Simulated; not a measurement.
# C2Al at 12 levels of theory: results, times and hardware

C2Al has 3 atoms, and is taken here as neutral and with spin multiplicity 2. A run at the CCSD(T)/def2-QZVPP level (184 basis functions) finished in 71 s, on 4 threads of an Arm Neoverse V2. Every run below took under five minutes.

Neighbour distances: Al–C 1.92 Å. The geometry need not be a minimum. Single points, run with an electronic-structure code. Settings: unrestricted.

| Method | Basis | Energy (hartree) | Correlation energy (hartree) | Wall time | Hardware | Notes |
| --- | --- | --- | --- | --- | --- | --- |
| PBE | cc-pVDZ (46 functions) | −318.02123 | – | 9.5 s | 1 thread, AMD EPYC 9R45 (Zen 5) |  |
| r²SCAN | cc-pVDZ (46 functions) | −318.19130 | – | 27 s | 1 thread, AMD EPYC 9R45 (Zen 5) |  |
| HF | cc-pVDZ (46 functions) | −317.35590 | – | 1.3 s | 1 thread, AMD EPYC 9R45 (Zen 5) |  |
| B3LYP | cc-pVDZ (46 functions) | −318.27351 | – | 10 s | 1 thread, AMD EPYC 9R45 (Zen 5) |  |
| PBE0 | cc-pVDZ (46 functions) | −318.04366 | – | 9.0 s | 1 thread, AMD EPYC 9R45 (Zen 5) |  |
| ωB97M-V | cc-pVDZ (46 functions) | −318.20627 | – | 8.5 s | 1 thread, AMD EPYC 9R45 (Zen 5) |  |
| PBE-QIDH | cc-pVDZ (46 functions) | −317.91094 | – | 4.0 s | 1 thread, AMD EPYC 9R45 (Zen 5) | 7 frozen orbitals |
| MP2 | 6-31G (31 functions) | −317.40898 | −0.11436 | 0.90 s | 1 thread, AMD EPYC 9R45 (Zen 5) | 7 frozen orbitals; also forces |
| RPA@PBE | cc-pVDZ (46 functions) | −317.73242 | −0.43303 | 8.5 s | 1 thread, AMD EPYC 9R45 (Zen 5) | 7 frozen orbitals |
| CCSD(T) | cc-pVDZ (46 functions) | −317.60166 | −0.24575 | 9.0 s | 1 thread, AMD EPYC 9R45 (Zen 5) | 7 frozen orbitals |
| CCSD(T) | cc-pVTZ (94 functions) | −317.67455 | −0.29206 | 51 s | 1 × NVIDIA H100 + 2 threads, AMD EPYC 7R13 (Zen 3) | 7 frozen orbitals |
| CCSD(T) | def2-QZVPP (184 functions) | −317.69628 | −0.30531 | 71 s | 4 threads, Arm Neoverse V2 | 7 frozen orbitals |
| CCSDT(Q) | cc-pVDZ (46 functions) | −317.61040 | −0.25450 | 38 s | 1 thread, AMD EPYC 9R45 (Zen 5) | 7 frozen orbitals |

No ratio to PBE/cc-pVDZ is drawn for the higher levels, because of different hardware or settings or searches for a lower state. ⟨S²⟩ of the unrestricted determinant reaches 2.89, against 0.75 for a pure spin state. CCSDT(Q)/cc-pVDZ lies 8.74 millihartree below CCSD(T)/cc-pVDZ. The T1 diagnostic reaches 0.063, so coupled cluster is less dependable here than usual.

Another geometry was used too. Neighbour distances: Al–C 1.92 Å. No bond of normal length joins C and CAl, which come within 4.17 Å. The geometry need not be a minimum. Single points, computed with an electronic-structure code. Settings: cc-pVDZ (46 functions). Each one ran with 1 thread of an AMD EPYC 9R45 (Zen 5).

| Method | Energy (hartree) | Wall time | Notes |
| --- | --- | --- | --- |
| PBE | −317.93514 | 6.0 s | unrestricted |
| MRCISD+Q(3,3) | −317.41906 | 6.0 s | frozen core; restricted open-shell |

No cost ratio is given, since the runs differ in settings. ⟨S²⟩ of the unrestricted determinant reaches 2.75, against 0.75 for a pure spin state.

The CCSD(T)/def2-QZVPP run was launched with `dft run in.yaml --threads 4 --pin off --events-out ev --progress --plain --max-ram 9574MiB`.

Times are wall-clock times, each measured once on a shared host, where other jobs can slow it. Other jobs may have used the GPU too. The program was a development build of December 2026, and later builds may differ in speed. Unless noted, its times include a search for a lower state from other starts. The results hold for the settings shown, and need not be converged.
